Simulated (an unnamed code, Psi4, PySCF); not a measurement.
# How long does CCSD(T) take for BF4?

BF4 has 5 atoms, and is taken here as neutral and with spin multiplicity 2. A run at the CCSD(T)/aug-cc-pVDZ level (115 basis functions) took 5.9 min in the unnamed code, on 1 thread of an AMD EPYC 9R45 (Zen 5).

Neighbour distances: B–F 1.41 Å. Single points, computed with the unnamed code. Settings: aug-cc-pVDZ (115 functions); unrestricted. Hardware for each run: 1 thread of an AMD EPYC 9R45 (Zen 5).

| Method | Energy (hartree) | Correlation energy (hartree) | Wall time | Notes |
| --- | --- | --- | --- | --- |
| PBE | −423.93130 | – | 21 s |  |
| SVWN5 | −421.54549 | – | 10 s |  |
| r²SCAN | −424.15492 | – | 46 s |  |
| HF | −422.50928 | – | 53 s |  |
| B3LYP | −424.32168 | – | 17 s |  |
| HSE06 | −423.88649 | – | 19 s |  |
| ωB97M-V | −424.20899 | – | 77 s |  |
| B2PLYP | −424.01172 | – | 84 s | 5 frozen orbitals |
| MP2 | −423.36599 | −0.85671 | 62 s | 5 frozen orbitals |
| RPA@PBE | −423.81162 | −1.41333 | 44 s | 5 frozen orbitals |
| CCSD(T) | −423.42354 | −0.91427 | 5.9 min | 5 frozen orbitals |

No ratio to PBE is drawn for the higher levels, because of different settings or searches for a lower state. MP2 gives 94 % of the correlation energy of CCSD(T). The T1 diagnostic reaches 0.079, so coupled cluster is less dependable here than usual.

The geometry is the same as above. Single points, computed with Psi4 1.11. Settings: aug-cc-pVDZ (115 functions); unrestricted.

| Method | Energy (hartree) | Correlation energy (hartree) | Dipole (D) | Notes |
| --- | --- | --- | --- | --- |
| PBE | −423.93130 | – | 0.00 |  |
| r²SCAN | −424.15492 | – | 0.00 | also forces |
| HF | −422.46560 | – | 1.62 |  |
| ωB97M-V | −424.20611 | – | 1.54 |  |
| B2PLYP | −424.01612 | – | – | 5 frozen orbitals; density fitting for correlation |
| MP2 | −423.39746 | −0.93186 | – | 5 frozen orbitals |
| MP3 | −423.38399 | −0.91839 | – | 5 frozen orbitals |

The geometry is the same as above. Single points, run with PySCF 2.14.0. Settings: aug-cc-pVDZ (115 functions); unrestricted.

| Method | Energy (hartree) | Dipole (D) | Notes |
| --- | --- | --- | --- |
| PBE | −423.93130 | 0.00 |  |
| r²SCAN | −424.15492 | 0.00 |  |
| B3LYP | −424.31630 | 1.53 |  |
| B2PLYP | −424.01608 | – | 5 frozen orbitals |

The CCSD(T) run was launched with `dft run molecule.yaml --threads 1 --pin off --max-ram 3480MiB --events-out events.jsonl --progress --plain --runs-dir runs`.

Each time is the wall time of a single run on a shared host, where other jobs can slow it. The times of the unnamed code are those of a development build of December 2026. Unless noted, its times include a search for a lower state from other starts. Results belong to these settings; their convergence is not shown here.
